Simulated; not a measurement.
# How long does r²SCAN take for CH5Al2F?

CH5Al2F (SMILES [CH3][AlH-]([F])[AlH+]) has 9 atoms, and is taken here as neutral and with spin multiplicity 1. A run at the r²SCAN-D4/def2-SVP level (89 basis functions) needed 2.5 s, on 1 thread of an Arm Neoverse V1. Every run below took under ten seconds.

Neighbour distances include: Al–Al 2.55 Å, Al–F 1.66 Å, Al–C 2.03 Å, Al–H 1.56 to 1.61 Å. Single points, computed with an electronic-structure code. Each one ran with 1 thread of an Arm Neoverse V1.
- r²SCAN-D4 (def2-SVP, 89 functions; no search from other starts): 2.5 s; energy −625.43081 hartree
- HF (STO-3G, 33 functions): 0.18 s; energy −616.34726 hartree

No cost ratio is given, since the runs differ in settings.

The r²SCAN-D4/def2-SVP run was launched with `dft run input.yaml --threads 1 --pin off --max-ram 2610MiB --events-out events.jsonl --progress --plain --runs-dir runs`.

Each time is the wall time of a single run on a host shared with other jobs, which makes it rough. The times of the program are those of a development build of December 2026. Unless noted, its times include a search for a lower state from other starts. The results hold for the settings shown, and need not be converged.
